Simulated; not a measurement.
# Timings for Rb9: PBE, RPA@PBE and more

Rb9 has 9 atoms, and is taken here with a charge of −1 and with spin multiplicity 1. A run at the RPA@PBE/def2-TZVPD level (297 basis functions) needed 29 s, on 4 threads of an Intel Xeon at 2.6 GHz, building on an earlier run. Every run below took under a minute.

Neighbour distances: Rb–Rb 4.73 to 5.01 Å. Single points, computed with an electronic-structure code. Settings: def2-TZVPD (297 functions); no search from other starts; core potential; started from an earlier run. Each run used 4 threads of an Intel Xeon at 2.6 GHz.

| Method | Energy (hartree) | Correlation energy (hartree) | HOMO–LUMO gap (eV) | Wall time | Notes |
| --- | --- | --- | --- | --- | --- |
| LDA | −216.12254 | – | 0.45 | 6.0 s |  |
| PBE | −216.93550 | – | 0.45 | 14 s | also forces |
| r²SCAN | −217.03228 | – | 0.52 | 24 s |  |
| BHLYP | −216.48836 | – | 1.57 | 21 s |  |
| PBE0 | −216.91702 | – | 1.02 | 18 s |  |
| r²SCANh | −216.98196 | – | 0.73 | 26 s |  |
| MP2 | −215.01493 | −0.78004 | – | 15 s | no frozen orbitals |
| RPA@PBE | −215.47667 | −1.27285 | – | 29 s | no frozen orbitals |

No ratio to PBE is drawn for the higher levels, since the runs differ in settings.

The RPA@PBE run was launched with `dft run in.yaml --threads 4 --pin off --events-out ev --progress --plain --max-ram 4787MiB`.

Times are wall-clock times, each measured once on a shared host, where other jobs can slow it. The times of the program are those of a development build of December 2026. The results hold for the settings shown, and need not be converged.
